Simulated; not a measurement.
# C4H11Ga: results and run times by method

C4H11Ga (SMILES C[C](C)(C)[GaH2]) has 16 atoms, and is taken here as neutral and with spin multiplicity 1. A run at the CCSD(T)/def2-SVP level (143 basis functions) took 23 s, on 4 threads of an Arm Neoverse V2.

Neighbour distances: Ga–C 2.00 Å, C–C 1.52 to 1.53 Å, Ga–H 1.58 Å, C–H 1.09 to 1.10 Å. Single points, computed with an electronic-structure code. Each run used 4 threads of an Arm Neoverse V2.

| Method | Basis | Energy (hartree) | Correlation energy (hartree) | HOMO–LUMO gap (eV) | Dipole (D) | Wall time | Notes |
| --- | --- | --- | --- | --- | --- | --- | --- |
| LDA | def2-TZVPP (326 functions) | −2079.37383 | – | 3.43 | – | 1.9 s |  |
| BLYP-D4 | def2-TZVPP (326 functions) | −2083.92469 | – | 3.56 | – | 3.4 s |  |
| B97M-V | def2-TZVPP (326 functions) | −2083.57665 | – | 3.93 | – | 15 s |  |
| r²SCAN-D4 | def2-TZVPP (326 functions) | −2083.82478 | – | 4.08 | 0.75 | 8.0 s | also forces |
| HSE06-D4 | def2-TZVPP (326 functions) | −2083.47981 | – | 4.78 | – | 6.0 s |  |
| LC-ωPBE | def2-TZVPP (326 functions) | −2083.59395 | – | 10.23 | – | 4.5 s |  |
| PBE0-D4 | def2-TZVPP (326 functions) | −2083.49193 | – | 5.54 | – | 5.5 s |  |
| B2PLYP | def2-TZVPP (326 functions) | −2083.41005 | – | – | – | 10 s | 13 frozen orbitals |
| MP2 | def2-TZVPP (326 functions) | −2082.10678 | −0.95192 | – | – | 7.0 s | 13 frozen orbitals |
| RPA@PBE | def2-TZVPP (326 functions) | −2082.68020 | −1.59278 | – | – | 11 s | 13 frozen orbitals |
| CCSD(T) | def2-SVP (143 functions) | −2081.62652 | −0.88922 | – | – | 23 s | 13 frozen orbitals |

At the same numerical settings on the same kind of machine, B2PLYP/def2-TZVPP took about 5.3 times as long as LDA/def2-TZVPP, MP2/def2-TZVPP about 3.7 times and RPA@PBE/def2-TZVPP about 5.8 times. No ratio to LDA/def2-TZVPP is drawn for r²SCAN-D4/def2-TZVPP or CCSD(T)/def2-SVP, since the runs differ in settings.

The CCSD(T)/def2-SVP run was launched with `dft run in.yaml --threads 4 --pin off --events-out ev --progress --plain --max-ram 10444MiB`.

Each time is the wall time of a single run on a host shared with other jobs, which makes it rough. The times of the program are those of a development build of December 2026. Unless noted, its times include a search for a lower state from other starts. The results hold for the settings shown, and need not be converged.
